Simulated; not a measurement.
# The cost of calculations on Sr3Ca13F32

The system is a periodic cell of composition Sr3Ca13F32. A run at the HSE06 level (96 atoms, 1×1×1 shifted k mesh) took 31 s, on one NVIDIA GB200 GPU and 8 threads of an Arm Neoverse V2. Every run below took under a minute.

Cell: 96 atoms, space group Cmcm, edges of 10.973 Å, angles of 90°, 13.76 Å³ per atom. Single point with forces, populations and analysis of states, computed with an electronic-structure code. Settings: plane waves to 420 eV with PAW; a 1×1×1 shifted k mesh; no spin polarisation; symmetry off. HSE06 took 31 s on one NVIDIA GB200 GPU and 8 threads of an Arm Neoverse V2. Result: gap 9.89 eV, largest force 0.006 eV/Å.

Starting cell: 96 atoms, space group P1, edges of 10.971 Å, angles of 90°, 13.76 Å³ per atom. Relaxation of the atoms and part of the cell, computed with an electronic-structure code. Further output: populations. Settings: plane waves to 420 eV with PAW; a 1×1×1 shifted k mesh; no spin polarisation; symmetry off. PBEsol took 6.0 s on one NVIDIA GB200 GPU and 8 threads of an Arm Neoverse V2. Result: relaxed volume 13.76 Å³/atom, gap 7.63 eV.

The HSE06 run was launched with `dft run in.yaml --threads 8 --pin off --max-ram 118750MiB --runs-dir r --events-out ev --progress --plain --backend cuda --devices 0, --max-vram 170GiB`.

Times are wall-clock times, each measured once on a host shared with other jobs, which makes it rough. Other jobs may have used the GPU too. The program was a development build of December 2026, and later builds may differ in speed. Gaps are read on the k mesh, which can miss the band edges. The results hold for the settings shown, and need not be converged.
